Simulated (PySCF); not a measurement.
# BGeSi2H7Cl2 at 2 levels of theory: results, times and hardware

BGeSi2H7Cl2 (SMILES ClB(Cl)[SiH2][SiH2][GeH3]) has 13 atoms, and is taken here as neutral and with spin multiplicity 1. A TDDFT calculation at the B3LYP/def2-SVPD level (216 basis functions) needed 56 s in PySCF, on 1 thread of an Arm Neoverse N1.

Neighbour distances include: Ge–Si 2.39 Å, Si–Si 2.35 Å, B–Cl 1.75 Å, B–Si 2.01 Å. TDDFT calculation with polarisability, computed with PySCF 2.14.0 (with in-house routines). Settings: def2-SVPD (216 functions); density fitting; continuum solvent, chloroform. B3LYP (6 singlets) took 56 s on 1 thread of an Arm Neoverse N1. Result: lowest singlet excitation 4.41 eV, HOMO–LUMO gap 5.26 eV.

The geometry is the same as above. NMR calculation, run with PySCF 2.14.0 (with in-house routines). Settings: pcSseg-1 (189 functions); density fitting; continuum solvent, water. PBE0 took 45 s on 1 thread of an Arm Neoverse N1. Result: mean H shielding 27.57 ppm, HOMO–LUMO gap 5.73 eV.

Times are wall-clock times, each measured once on a shared host, where other jobs can slow it. Results belong to these settings; their convergence is not shown here.
